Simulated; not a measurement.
# How long does PBE0-DH take for SnI3F?

SnI3F (SMILES [F][Sn]([I])([I])[I]) has 5 atoms, and is taken here as neutral and with spin multiplicity 3, which need not be its ground state. A run at the PBE0-DH/STO-3G level (113 basis functions) finished in 2.2 min, on 4 threads of an Arm Neoverse V2. Every run below took under five minutes.

Neighbour distances: Sn–I 2.66 Å, Sn–F 1.93 Å. Single point, computed with an electronic-structure code. Settings: def2-SVPD (160 functions); unrestricted; core potential. PBE0 took 71 s on 2 threads of an Arm Neoverse V1. Result: energy −1207.18426 hartree.

Another geometry was used too. Neighbour distances: Sn–I 2.65 Å, Sn–F 1.91 Å. Single point with forces, computed with an electronic-structure code. Settings: STO-3G (113 functions); unrestricted. PBE0-DH (73 frozen orbitals) took 2.2 min on 4 threads of an Arm Neoverse V2. Result: energy −26620.98607 hartree.

The PBE0-DH/STO-3G run was launched with `dft run in.yaml --threads 4 --pin off --events-out ev --progress --plain --max-ram 11315MiB`.

Each time is the wall time of a single run on a shared host, where other jobs can slow it. The program was a development build of December 2026, and later builds may differ in speed. Unless noted, its times include a search for a lower state from other starts. The results hold for the settings shown, and need not be converged.
